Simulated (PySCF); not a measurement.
# OsH4O6: results and run times by method

OsH4O6 has 11 atoms, and is taken here as neutral and with spin multiplicity 1. A run at the TPSSh level (136 basis functions) needed 28 s in PySCF, on 4 threads of an Intel Xeon at 2.5 GHz (Skylake/Cascade Lake), building on an earlier run. Every run below took under a minute.

Neighbour distances: Os–O 1.72 to 1.91 Å, O–H 0.97 Å. Single points with forces, computed with PySCF 2.14.0. Settings: Os def2-SVP with ECP60, O def2-SVP, H def2-SVP (136 functions); density fitting; started from an earlier run. Hardware for each run: 4 threads of an Intel Xeon at 2.5 GHz (Skylake/Cascade Lake).

| Method | Energy (hartree) | HOMO–LUMO gap (eV) | Wall time |
| --- | --- | --- | --- |
| PBE | −543.67202 | 1.77 | 20 s |
| M06-L | −544.03063 | 1.87 | 34 s |
| TPSSh | −544.01221 | 2.55 | 28 s |
| ωB97X | −543.84610 | 7.92 | 21 s |

No ratio to PBE is drawn for M06-L, TPSSh or ωB97X, because of a start from an earlier run.

The TPSSh run was launched with `OMP_NUM_THREADS=4 python run.py`.

Each time is the wall time of a single run on a shared host, where other jobs can slow it. Results belong to these settings; their convergence is not shown here.
